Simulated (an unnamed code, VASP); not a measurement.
# What PBEsol and HSE06 cost for Mg5ZnO6

The system is an interface cell of composition Mg5ZnO6.

Cell: 12 atoms, edges of 3.016, 3.016 and 12.582 Å, angles of 90°. Single points with forces, populations and analysis of states, run with the unnamed code. Settings: a 4×4×1 k mesh; no spin polarisation. Hardware for each run: one NVIDIA GB300 GPU and 8 threads of an Arm Neoverse V2.

| Method | Basis | Gap (eV) | Largest force (eV/Å) |
| --- | --- | --- | --- |
| r²SCAN | PAW, 500 eV | 3.56 | 0.040 |
| HSE06 | PAW, 420 eV | 4.70 | 0.076 |

The cell is the same as above. Single points with forces and stress, computed with VASP 6.6.1. Settings: no spin polarisation. Each one ran with 1 MPI rank on an Intel Xeon.

| Method | Basis | k mesh | Gap (eV) | Largest force (eV/Å) | Wall time | Notes |
| --- | --- | --- | --- | --- | --- | --- |
| PBEsol | PAW (Mg, O, Zn), 520 eV | 6×6×1 | 2.75 | 0.046 | 42 s |  |
| r²SCAN | PAW (Mg, O, Zn), 580 eV | 4×4×1 | 3.53 | 0.076 | 81 s |  |
| HSE06 | PAW (Mg, O, Zn), 520 eV | 4×4×1 | 4.64 | 0.084 | 13 min | PRECFOCK = Fast; also fields on a grid |

No ratio to PBEsol is drawn for r²SCAN or HSE06, since the runs differ in settings. The times of r²SCAN and HSE06 include a first step with PBE, which took 25 s and 24 s.

The HSE06 (unnamed code) run was launched with `dft run in.yaml --threads 8 --pin off --max-ram 118750MiB --runs-dir r --events-out ev --progress --plain --backend cuda --devices 0,`.

Each time is the wall time of a single run on a shared host, where other jobs can slow it. Other jobs may have used the GPU too. Gaps lie between the cell's highest filled and lowest empty level on the k mesh. The results hold for the settings shown, and need not be converged.
